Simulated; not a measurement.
Hf31RuO64: results and run times by method

The system is a supercell of composition Hf31RuO64 with a charge of −1 per cell. A run at the HSE06 level (96 atoms, 1×1×1 k mesh) needed 1.8 min, on one NVIDIA H100 GPU and 4 threads of an AMD EPYC 7R13 (Zen 3), building on an earlier run. Every run below took under five minutes.

Cell: 96 atoms, edges of 10.323, 10.425 and 10.705 Å, angles of 90°, 99.7° and 90°, 11.83 Å³ per atom. Single points with forces, computed with an electronic-structure code. Settings: a 1×1×1 k mesh; spin-polarised; total moment held. Hardware for each run: one NVIDIA H100 GPU and 4 threads of an AMD EPYC 7R13 (Zen 3).

Method  Basis                         Gap (eV)  Largest force (eV/Å)  Net moment (μB)  Wall time  Notes
PBE     PAW (an earlier set), 420 eV  0.58      0.008                 1.00             4.8 s      started from an earlier run
r²SCAN  PAW (an earlier set), 500 eV  1.21      0.197                 1.00             7.5 s
HSE06   PAW (an earlier set), 420 eV  2.85      0.368                 1.00             1.8 min    started from an earlier run; also populations, field gradients and analysis of states

No ratio to PBE is drawn for r²SCAN or HSE06, since the runs differ in settings. The gap is 2.27 eV wider with HSE06 than with PBE.

Times are wall-clock times, each measured once on a shared host, where other jobs can slow it. Other jobs may have used the GPU too. The program was a development build of December 2026, and later builds may differ in speed. With spin, its times can include a search for a lower state. Gaps lie between the cell's highest filled and lowest empty level on the k mesh. The results hold for the settings shown, and need not be converged.
